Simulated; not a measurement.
# How long does r²SCAN take for B3SiH7S?

B3SiH7S (SMILES BB[S+]1[BH2-][SiH2]1) has 12 atoms, and is taken here as neutral and with spin multiplicity 1. A run at the r²SCAN-D4/def2-SVP level (113 basis functions) took 0.80 s, on 2 threads of an AMD EPYC 9R45 (Zen 5). Every run below took under ten seconds.

Neighbour distances include: Si–S 2.36 Å, B–S 1.79 to 2.06 Å, B–Si 1.92 Å, B–B 1.63 Å. Single points, computed with an electronic-structure code. Each one ran with 2 threads of an AMD EPYC 9R45 (Zen 5).
- r²SCAN-D4 (def2-SVP, 113 functions; no search from other starts): 0.80 s; energy −766.01081 hartree
- HF (STO-3G, 40 functions): 0.12 s; energy −755.95514 hartree

No cost ratio is given, since the runs differ in settings.

The r²SCAN-D4/def2-SVP run was launched with `dft run input.yaml --threads 2 --pin off --max-ram 4350MiB --events-out events.jsonl --progress --plain --runs-dir runs`.

Times are wall-clock times, each measured once on a host shared with other jobs, which makes it rough. The program was a development build of December 2026, and later builds may differ in speed. Unless noted, its times include a search for a lower state from other starts. Results belong to these settings; their convergence is not shown here.
